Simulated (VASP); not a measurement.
# Fe: convergence, elastic tensor

Fe, Im-3m (no. 229), 1 atom in the cell. PBEsol, elastic tensor by finite differences; PAW potentials Fe (PBE set). VASP 6.6.1.

Wanted: bulk modulus within 3 %; shear modulus within 6 %.

Geometry: relaxed with this functional.

POSCAR:
```
Fe
1.0
   -1.3929551819      1.3929551819      1.3929551819
    1.3929551819     -1.3929551819      1.3929551819
    1.3929551819      1.3929551819     -1.3929551819
Fe
1
Direct
    0.0000000000      0.0000000000      0.0000000000
```

The series start from Plane-wave cutoff (eV): 400; k mesh: 24x24x24; Smearing width (eV): 0.2; SCF threshold (eV): 1e-7; Precision mode: Accurate; Displacements: NFREE 2, POTIM 0.015; Projectors in real space: False. Each series keeps the choices made before it, and each single choice may use up half of a tolerance.

On the elastic constants: by a convention, VASP's IBRION = 6 tables leave the cell's pressure out of the nine constants of the upper-left block (C11, C12, …, C33), while the moduli follow from the slopes of stress against strain, which include it. A cell that was relaxed at other settings is under some stress, which a low cutoff or a coarse mesh can make large. So each run's own pressure, from the first "in kB" line of its OUTCAR, was added to those nine before the moduli below were worked out. For the runs in the tables it lies between −6.0 and 1.4 GPa (negative under tension).

## Plane-wave cutoff (eV)

| Plane-wave cutoff (eV) | Bulk modulus (GPa) | Shear modulus (GPa) | Time (s) |
|---|---|---|---|
| 270 | 260.7 | 126.5 | 252 |
| 310 | 221.6 | 101.7 | 272 |
| 350 | 217.3 | 99.49 | 342 |
| 400 | 220.7 | 101.5 | 375 |
| 490 | 220.2 | 100.6 | 808 |
| 590 (reference) | 219.2 | 100 | 951 |

Chosen: 310, the loosest value from which every tighter one stays within half of the tolerance.

## k mesh

| k mesh | Bulk modulus (GPa) | Shear modulus (GPa) | Time (s) |
|---|---|---|---|
| 6x6x6 | 253.1 | 125.5 | 25 |
| 8x8x8 | 253 | 133.3 | 31 |
| 10x10x10 | 250.1 | 126.6 | 42 |
| 12x12x12 | 213.6 | 98.42 | 62 |
| 14x14x14 | 242.3 | 106.1 | 70 |
| 20x20x20 | 221.8 | 105.6 | 168 |
| 24x24x24 (reference) | 221.6 | 101.7 | 272 |

Chosen: 24x24x24; the next looser run is off by more than half of the tolerance, so convergence isn't shown beyond this value.

## Smearing width (eV)

| Smearing width (eV) | Bulk modulus (GPa) | Shear modulus (GPa) | Time (s) |
|---|---|---|---|
| 0.2 | 221.6 | 101.7 | 272 |
| 0.1 | 216.8 | 96.76 | 275 |
| 0.05 | 210.3 | 92.74 | 283 |
| 0.3 | 225.5 | 105.2 | 284 |

Chosen: 0.2; no other choice that stays within half of the tolerance saves 30 % of the time.

## SCF threshold (eV)

| SCF threshold (eV) | Bulk modulus (GPa) | Shear modulus (GPa) | Time (s) |
|---|---|---|---|
| 0.0001 | 212.1 | 96.05 | 169 |
| 1e-5 | 217.2 | 102 | 205 |
| 1e-6 | 220.5 | 102 | 241 |
| 1e-7 | 221.6 | 101.7 | 272 |
| 1e-8 (reference) | 221.9 | 101.7 | 321 |

Chosen: 1e-6.

## Precision mode

| Precision mode | Bulk modulus (GPa) | Shear modulus (GPa) | Time (s) |
|---|---|---|---|
| Accurate | 220.5 | 102 | 241 |
| Normal | 221.2 | 102.4 | 172 |
| Single | 223.4 | 103.7 | 233 |

Chosen: Accurate.

## Displacements

| Displacements | Bulk modulus (GPa) | Shear modulus (GPa) | Time (s) |
|---|---|---|---|
| NFREE 2, POTIM 0.015 | 220.5 | 102 | 241 |
| NFREE 4 | 221.6 | 101 | 436 |
| NFREE 1 | 205.2 | 99.46 | 127 |
| POTIM 0.005 | crashed | crashed | 62 |
| POTIM 0.03 | 222.7 | 104.2 | 254 |

Chosen: NFREE 2, POTIM 0.015.

VASP's message at the runs that stop: IBZKPT: not all point group operations associated with the symmetry operators of the crystalline lattice are members of the point group of the reciprocal lattice.

## All choices together

| Input | Bulk modulus (GPa) | Shear modulus (GPa) | Time (s) |
|---|---|---|---|
| program defaults, k mesh 8x8x8 (naive) | 288.2 | 159.6 | 9.2 |
| chosen settings | 220.5 | 102 | 241 |
| reference settings throughout | 219.3 | 100.1 | 1077 |

The chosen settings stay within the tolerance of the reference run, but the reference itself isn't shown to be converged in: k mesh.

## The input

INCAR:
```
  PREC = Accurate
  ENCUT = 310
  EDIFF = 1E-6
  ISMEAR = 1
  SIGMA = 0.2
  LREAL = F
  LASPH = T
  ALGO = Normal
  NELM = 120
  LWAVE = F
  LCHARG = F
  GGA = PS
  ISPIN = 2
  MAGMOM = 3
  LORBIT = 11
  LMAXMIX = 4
  IBRION = 6
  NFREE = 2
  POTIM = 0.015
  NSW = 1
  ISIF = 3
  KPAR = 2
```

KPOINTS:
```
Automatic mesh
0
Gamma
  24 24 24
  0 0 0
```

Commands:
```
cat potpaw_PBE.64/Fe/POTCAR > POTCAR
mpirun -np 2 vasp_std > vasp.out
```

Limits: smearing widths are judged against 0.2 eV, not against zero width; the cell was relaxed beforehand at a higher cutoff and on a dense mesh; whether these settings would do for relaxing it wasn't tried.

The chosen input took VASP 6.6.1 241 s on 2 cores (Intel Xeon 6975P-C (Granite Rapids)), a shared host.

## An input that fails: one k point for a small cell

It ends without the result that was asked for.

k mesh: 24 × 24 × 24 becomes 1 × 1 × 1.

Changes against the starting input:
```
- KPAR = 2
+ KPAR = 1
```
